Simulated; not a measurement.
# How long does CCSD(T) take for CH3FS2?

CH3FS2 (SMILES CSSF) has 7 atoms, and is taken here as neutral and with spin multiplicity 1. A run at the CCSD(T)/def2-TZVP level (154 basis functions) finished in 53 s, on 1 thread of an Arm Neoverse V1. Every run below took under a minute.

Neighbour distances: S–S 1.98 Å, S–F 1.69 Å, C–S 1.83 Å, C–H 1.08 Å. Single points, run with an electronic-structure code. Hardware for each run: 1 thread of an Arm Neoverse V1.

| Method | Basis | Energy (hartree) | Wall time | Notes |
| --- | --- | --- | --- | --- |
| r²SCAN-D4 | def2-SVP (79 functions) | −935.63060 | 2.1 s | no search from other starts |
| HF | STO-3G (31 functions) | −923.50322 | 0.16 s |  |

No cost ratio is given, since the runs differ in settings.

Another geometry was used too. Neighbour distances: S–S 2.02 Å, S–F 1.67 Å, C–S 1.84 Å, C–H 1.09 Å. Single point, run with an electronic-structure code. Settings: def2-TZVP (154 functions). CCSD(T) (12 frozen orbitals) took 53 s on 1 thread of an Arm Neoverse V1. Result: energy −935.01018 hartree, correlation energy −0.83998 hartree.

The CCSD(T)/def2-TZVP run was launched with `dft run input.yaml --threads 1 --pin off --max-ram 2610MiB --events-out events.jsonl --progress --plain --runs-dir runs`.

Each time is the wall time of a single run on a host shared with other jobs, which makes it rough. The times of the program are those of a development build of December 2026. Unless noted, its times include a search for a lower state from other starts. The results hold for the settings shown, and need not be converged.
